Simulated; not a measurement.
# What r²SCAN and CCSD(T) cost for CH6InSi

CH6InSi (SMILES [SiH3][CH2][InH]) has 9 atoms, and is taken here as neutral and with spin multiplicity 2. A run at the CCSD(T)/def2-SVP level (88 basis functions) finished in 8.1 s, on 2 threads of an Intel Xeon 6975P-C (Granite Rapids).

Neighbour distances include: In–C 2.22 Å, Si–C 1.87 Å, In–H 1.78 Å, Si–H 1.50 Å. Single points, run with an electronic-structure code. Settings: unrestricted; core potential. Each one ran with 2 threads of an Intel Xeon 6975P-C (Granite Rapids).
- MP2 (def2-TZVPP, 207 functions; 10 frozen orbitals): 3.9 s; energy −520.07142 hartree, correlation energy −0.58004 hartree
- CCSD(T) (def2-SVP, 88 functions; 10 frozen orbitals): 8.1 s; energy −519.72115 hartree, correlation energy −0.38363 hartree

No cost ratio is given, since the runs differ in settings.

Another geometry was used too. Neighbour distances include: In–C 2.37 Å, Si–C 1.84 Å, In–H 1.89 Å, Si–H 1.50 to 1.52 Å. Single point, computed with an electronic-structure code. Settings: def2-TZVPD (190 functions); unrestricted; core potential. PBE0 took 19 s on 2 threads of an Intel Xeon at 2.5 GHz (Skylake/Cascade Lake). Result: energy −521.12272 hartree.

Another geometry was used too. Neighbour distances include: In–C 2.51 Å, Si–C 1.87 Å, In–H 2.13 Å, Si–H 1.47 to 1.48 Å. Single point, computed with an electronic-structure code. Settings: def2-SVP (88 functions); unrestricted; no search from other starts; core potential. r²SCAN-D4 took 1.8 s on 2 threads of an Intel Xeon 6975P-C (Granite Rapids). Result: energy −521.15749 hartree.

The CCSD(T)/def2-SVP run was launched with `dft run input.yaml --threads 2 --pin off --max-ram 4350MiB --events-out events.jsonl --progress --plain --runs-dir runs`.

Times are wall-clock times, each measured once on a shared host, where other jobs can slow it. The times of the program are those of a development build of December 2026. Unless noted, its times include a search for a lower state from other starts. The results hold for the settings shown, and need not be converged.
